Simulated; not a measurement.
# How long does PBE0 take for Ge2SiH8?

Ge2SiH8 has 11 atoms, and is taken here with a charge of −1 and with spin multiplicity 2. A run at the PBE0-D4/def2-TZVPD level (223 basis functions) needed 41 s, on 2 threads of an Arm Neoverse V2, building on an earlier run.

Neighbour distances: Ge–Si 2.38 Å, Ge–H 1.54 Å, Si–H 1.50 Å. Single points, computed with an electronic-structure code. Settings: def2-TZVPD (223 functions); unrestricted; no search from other starts; started from an earlier run. Each run used 2 threads of an Arm Neoverse V2.

| Method | Energy (hartree) | Wall time |
| --- | --- | --- |
| PBE-D4 | −4447.49021 | 25 s |
| r²SCAN-D4 | −4448.22910 | 64 s |
| PBE0-D4 | −4447.63057 | 41 s |

No ratio to PBE-D4 is drawn for r²SCAN-D4 or PBE0-D4, because of a start from an earlier run. The highest filled level lies above zero in at least one run, where the extra charge is then held only by the finite basis.

The PBE0-D4 run was launched with `dft run in.yaml --threads 2 --pin off --events-out ev --progress --plain --max-ram 4352MiB`.

Each time is the wall time of a single run on a shared host, where other jobs can slow it. The times of the program are those of a development build of December 2026. Results belong to these settings; their convergence is not shown here.
